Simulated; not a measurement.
# TiSiN5H13: results and run times by method

TiSiN5H13 has 20 atoms, and is taken here as neutral and with spin multiplicity 1. A run at the CCSD(T)/def2-TZVPP level finished in 29 s, on one NVIDIA H100 GPU and 4 threads of an AMD EPYC 7R13 (Zen 3). Every run below took under a minute.

Neighbour distances: Ti–N 1.89 to 2.41 Å, Si–N 1.78 Å, Si–H 1.49 to 1.51 Å, N–H 1.01 to 1.02 Å. Single points, computed with an electronic-structure code. Settings: def2-TZVPP. Hardware for each run: one NVIDIA H100 GPU and 4 threads of an AMD EPYC 7R13 (Zen 3).

| Method | Energy (hartree) | Dipole (D) | Wall time | Notes |
| --- | --- | --- | --- | --- |
| PBE-D4 | −1420.14565 | 0.91 | 2.6 s | also forces |
| r²SCAN-D4 | −1420.63717 | 0.97 | 2.8 s | also forces |
| B3LYP-D4 | −1420.91539 | 0.99 | 2.5 s | also forces |
| PBE0-D4 | −1420.19156 | 1.01 | 2.9 s | also forces |
| ωB97M-V | −1420.61935 | 1.07 | 4.3 s | also forces |
| PBE-QIDH | −1419.94298 | – | 3.4 s |  |
| MP2 | −1419.10068 | – | 2.6 s |  |
| CCSD(T) | −1419.23345 | – | 29 s |  |

No ratio to PBE-D4 is drawn for the higher levels, because of different settings or a GPU on a shared host.

Times are wall-clock times, each measured once on a host shared with other jobs, which makes it rough. Other jobs may have used the GPU too. The times of the program are those of a development build of December 2026. Unless noted, its times include a search for a lower state from other starts. Results belong to these settings; their convergence is not shown here.
